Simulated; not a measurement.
# How long does CCSD(T) take for GaH2O2Br?

GaH2O2Br (SMILES [OH][Ga]([OH])[Br]) has 6 atoms, and is taken here as neutral and with spin multiplicity 3, which need not be its ground state. A run at the CCSD(T)/def2-SVP level (102 basis functions) needed 46 s, on 2 threads of an Arm Neoverse V2.

Neighbour distances: Ga–Br 2.53 Å, Ga–O 1.80 to 1.94 Å, O–H 0.96 to 0.97 Å. Single points, computed with an electronic-structure code. Settings: unrestricted. Each run used 2 threads of an Arm Neoverse V2.
- MP2 (def2-TZVPP, 186 functions; 20 frozen orbitals): 22 s; energy −4647.57867 hartree, correlation energy −0.94368 hartree
- CCSD(T) (def2-SVP, 102 functions; 20 frozen orbitals): 46 s; energy −4646.69613 hartree, correlation energy −0.82243 hartree

No cost ratio is given, since the runs differ in settings.

Another geometry was used too. Neighbour distances: Ga–Br 2.27 Å, Ga–O 1.77 Å, O–H 0.96 Å. Single point, computed with an electronic-structure code. Settings: def2-TZVPD (209 functions); unrestricted. PBE0 took 78 s on 2 threads of an Arm Neoverse V2. Result: energy −4649.93526 hartree.

The CCSD(T)/def2-SVP run was launched with `dft run input.yaml --threads 2 --pin off --max-ram 5220MiB --events-out events.jsonl --progress --plain --runs-dir runs`.

Each time is the wall time of a single run on a host shared with other jobs, which makes it rough. The program was a development build of December 2026, and later builds may differ in speed. Unless noted, its times include a search for a lower state from other starts. The results hold for the settings shown, and need not be converged.
